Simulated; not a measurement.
# Timings for CH2NSb: PBE0 and CCSD(T)

CH2NSb (SMILES C=[N+]=[Sb-]) has 5 atoms, and is taken here as neutral and with spin multiplicity 3, which need not be its ground state. A run at the CCSD(T)/def2-TZVPP level (140 basis functions) needed 32 s, on 2 threads of an Intel Xeon 6975P-C (Granite Rapids). Every run below took under a minute.

Neighbour distances: Sb–N 2.05 Å, C–N 1.26 Å, C–H 1.10 Å. Single points, run with an electronic-structure code. Settings: unrestricted; core potential. Hardware for each run: 2 threads of an Intel Xeon 6975P-C (Granite Rapids).
- PBE0 (def2-TZVPD, 148 functions; also forces): 2.4 s; energy −334.18752 hartree, dipole 1.39 D
- CCSD(T) (def2-TZVPP, 140 functions; 6 frozen orbitals): 32 s; energy −333.44358 hartree, correlation energy −0.69222 hartree

No ratio is drawn from the two times, since the runs differ in settings.

The CCSD(T)/def2-TZVPP run was launched with `dft run input.yaml --threads 2 --pin off --max-ram 4350MiB --events-out events.jsonl --progress --plain --runs-dir runs`.

Times are wall-clock times, each measured once on a shared host, where other jobs can slow it. The times of the program are those of a development build of December 2026. Unless noted, its times include a search for a lower state from other starts. The results hold for the settings shown, and need not be converged.
